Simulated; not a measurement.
# The cost of calculations on InB3As4

The system is a crystal of composition InB3As4. A run at the HSE06 level (8 atoms, 4×4×2 k mesh) took 89 s, on 4 threads of an Arm Neoverse V1.

Cell: 8 atoms, space group P-4m2, edges of 3.552, 3.552 and 10.624 Å, angles of 90°, 16.76 Å³ per atom. Single points with forces, stress and bands on a path, computed with an electronic-structure code. Settings: no spin polarisation. Each one ran with 4 threads of an Arm Neoverse V1.
- PBE (plane waves to 420 eV with PAW; 8×8×4 mesh): 19 s; gap 0.03 eV, pressure 2.0 GPa, largest force 0.181 eV/Å
- r²SCAN (plane waves to 500 eV with PAW; 8×8×4 mesh): 24 s; gap 0.26 eV, pressure 0.0 GPa, largest force 0.005 eV/Å
- HSE06 (plane waves to 420 eV with PAW; 4×4×2 mesh; also fields on a grid): 89 s; gap 0.68 eV, pressure −0.7 GPa, largest force 0.072 eV/Å

No ratio to PBE is drawn for r²SCAN or HSE06, since the runs differ in settings.

Starting cell: 8 atoms, space group P-4m2, edges of 3.572, 3.572 and 10.701 Å, angles of 90°, 17.07 Å³ per atom. Relaxation of cell and atoms, run with an electronic-structure code. Further output: fields on a grid. Settings: plane waves to 500 eV with PAW; a 6×6×2 k mesh; no spin polarisation. r²SCAN took 54 s on 4 threads of an Arm Neoverse V1. Result: relaxed volume 16.76 Å³/atom, gap 0.26 eV.

The HSE06 run was launched with `dft run input.yaml --threads 4 --pin off --max-ram 6451MiB --backend cpu --events-out ev --progress --plain --runs-dir out`.

Times are wall-clock times, each measured once on a host shared with other jobs, which makes it rough. The program was a development build of December 2026, and later builds may differ in speed. Gaps are read on the k mesh, which can miss the band edges. Results belong to these settings; their convergence is not shown here.
